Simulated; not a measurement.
# What PBE and CCSD(T) cost for CH10N2Si

CH10N2Si has 14 atoms, and is taken here as neutral and with spin multiplicity 1. A run at the CCSD(T)/def2-TZVPP level (275 basis functions) needed 95 s, on 8 threads of an Arm Neoverse V1.

Neighbour distances include: Si–N 1.74 Å, C–N 1.45 Å, Si–H 1.48 to 1.49 Å, N–H 1.01 Å. No bond of normal length joins SiNH5 and CH5N, which come within 2.69 Å. The geometry need not be a minimum. Single points, run with an electronic-structure code. Each one ran with 8 threads of an Arm Neoverse V1.

| Method | Basis | Energy (hartree) | Correlation energy (hartree) | HOMO–LUMO gap (eV) | Wall time | Notes |
| --- | --- | --- | --- | --- | --- | --- |
| BLYP-D4 | def2-TZVPP (275 functions) | −443.14044 | – | – | 1.1 s |  |
| PBE-D4 | def2-TZVPP (275 functions) | −442.85164 | – | – | 1.2 s |  |
| B97M-V | def2-TZVPP (275 functions) | −443.10716 | – | – | 5.5 s |  |
| r²SCAN-D4 | def2-TZVPP (275 functions) | −443.08306 | – | – | 2.3 s |  |
| HF | STO-3G (34 functions) | −436.27590 | – | – | 0.10 s |  |
| B3LYP-D4 | def2-TZVPP (275 functions) | −443.25000 | – | – | 1.4 s |  |
| PBE0-D4 | def2-TZVPP (275 functions) | −442.90062 | – | 7.58 | 1.6 s |  |
| ωB97M-V | def2-TZVPP (275 functions) | −443.09232 | – | – | 4.4 s |  |
| PBE-QIDH | def2-TZVPP (275 functions) | −442.79275 | – | – | 3.1 s | 8 frozen orbitals |
| MP2 | def2-QZVPP (541 functions) | −442.43956 | −0.81728 | – | 14 s | 8 frozen orbitals |
| RPA@PBE | def2-TZVPP (275 functions) | −442.86851 | −1.31155 | – | 4.0 s | 8 frozen orbitals |
| CCSD(T) | def2-TZVPP (275 functions) | −442.45167 | −0.84658 | – | 95 s | 8 frozen orbitals |

At the same numerical settings on the same kind of machine, PBE-QIDH/def2-TZVPP took about 2.6 times as long as PBE-D4/def2-TZVPP, RPA@PBE/def2-TZVPP about 3.3 times and CCSD(T)/def2-TZVPP about 79 times. No ratio to PBE-D4/def2-TZVPP is drawn for MP2/def2-QZVPP, since the runs differ in settings.

The CCSD(T)/def2-TZVPP run was launched with `dft run in.yaml --threads 8 --pin off --events-out ev --progress --plain --max-ram 19148MiB`.

Times are wall-clock times, each measured once on a shared host, where other jobs can slow it. The times of the program are those of a development build of December 2026. Unless noted, its times include a search for a lower state from other starts. Results belong to these settings; their convergence is not shown here.
